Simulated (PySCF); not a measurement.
# PmH2O2 at 2 levels of theory: results, times and hardware

PmH2O2 has 5 atoms, and is taken here with a charge of +1 and with spin multiplicity 1. A run at the CAM-B3LYP level (71 basis functions) finished in 2.9 s in PySCF, on 2 threads of an Arm Neoverse V1, building on an earlier run.

Neighbour distances: Pm–O 2.01 Å, O–H 0.96 Å. Single points with forces, run with PySCF 2.14.0. Settings: Pm lcecp-1-SVP with ECP50, O def2-SVP, H def2-SVP (71 functions); density fitting; 4 f electrons in the core, outside the multiplicity; started from an earlier run. Each one ran with 2 threads of an Arm Neoverse V1.

| Method | Energy (hartree) | HOMO–LUMO gap (eV) | Wall time |
| --- | --- | --- | --- |
| revPBE | −185.53448 | 4.44 | 2.7 s |
| CAM-B3LYP | −185.45234 | 8.84 | 2.9 s |

No cost ratio is given, because of a start from an earlier run.

The CAM-B3LYP run was launched with `OMP_NUM_THREADS=2 python run.py`.

Each time is the wall time of a single run on a host shared with other jobs, which makes it rough. Results belong to these settings; their convergence is not shown here.
